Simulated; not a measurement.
Timings for Al14SiO24: PBE, HSE06 and more

The system is a supercell of composition Al14SiO24. A run at the HSE06 level (39 atoms, 1×1×1 shifted k mesh) needed 71 s, on 8 threads of an Arm Neoverse V1, building on an earlier run.

Cell: 39 atoms, edges of 5.181, 10.361 and 10.361 Å, angles of 55.3°, 8.98 Å³ per atom. Single points with forces, run with an electronic-structure code. Settings: a 1×1×1 shifted k mesh; spin-polarised; total moment held. Each one ran with 8 threads of an Arm Neoverse V1.

Method  Basis                         Gap (eV)  Largest force (eV/Å)  Net moment (μB)  Wall time  Notes
LDA     PAW (an earlier set), 420 eV  0.16      0.395                 2.00             5.3 s
PBE     PAW (an earlier set), 550 eV  0.18      0.017                 2.00             7.2 s
r²SCAN  PAW (an earlier set), 500 eV  0.27      0.521                 2.00             12 s
HSE06   PAW (an earlier set), 420 eV  0.83      1.198                 2.00             71 s       started from an earlier run; also populations, field gradients and analysis of states

No ratio to PBE is drawn for r²SCAN or HSE06, since the runs differ in settings. From LDA to HSE06 the gap goes from 0.16 to 0.83 eV. At one k point in this cell, the results of HSE06 may be off.

The HSE06 run was launched with:
    dft run input.yaml --threads 8 --pin off --max-ram 19783MiB --backend cpu --events-out ev --progress --plain --runs-dir out

Times are wall-clock times, each measured once on a shared host, where other jobs can slow it. The times of the program are those of a development build of December 2026. With spin, its times can include a search for a lower state. Gaps lie between the cell's highest filled and lowest empty level on the k mesh. The 1×1×1 mesh is coarse, and a denser one would cost more. The results hold for the settings shown, and need not be converged.
